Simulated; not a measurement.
# C6H9FN at 3 levels of theory: results, times and hardware

C6H9FN (SMILES CC#[N+]CC(C)=CF) has 17 atoms, and is taken here with a charge of +1 and with spin multiplicity 1. A run at the CCSD(T)/def2-SVP level (157 basis functions) needed 48 s, on 4 threads of an Arm Neoverse V2.

Neighbour distances: C–F 1.34 Å, C–N 1.15 to 1.44 Å, C–C 1.34 to 1.52 Å, C–H 1.09 to 1.10 Å. Single points, computed with an electronic-structure code. Hardware for each run: 4 threads of an Arm Neoverse V2.
- MP2 (def2-TZVPP, 374 functions; 8 frozen orbitals): 12 s; energy −387.61707 hartree, correlation energy −1.40640 hartree
- CCSD(T) (def2-SVP, 157 functions; 8 frozen orbitals): 48 s; energy −387.01382 hartree, correlation energy −1.24581 hartree

No ratio is drawn from the two times, since the runs differ in settings.

Another geometry was used too. Neighbour distances: C–F 1.35 Å, C–N 1.15 to 1.38 Å, C–C 1.32 to 1.52 Å, C–H 1.08 to 1.10 Å. Single point, run with an electronic-structure code. Settings: def2-SVP (157 functions); no search from other starts. r²SCAN-D4 took 1.9 s on 4 threads of an Arm Neoverse V2. Result: energy −387.83708 hartree.

The CCSD(T)/def2-SVP run was launched with `dft run input.yaml --threads 4 --pin off --max-ram 7830MiB --events-out events.jsonl --progress --plain --runs-dir runs`.

Times are wall-clock times, each measured once on a shared host, where other jobs can slow it. The program was a development build of December 2026, and later builds may differ in speed. Unless noted, its times include a search for a lower state from other starts. The results hold for the settings shown, and need not be converged.
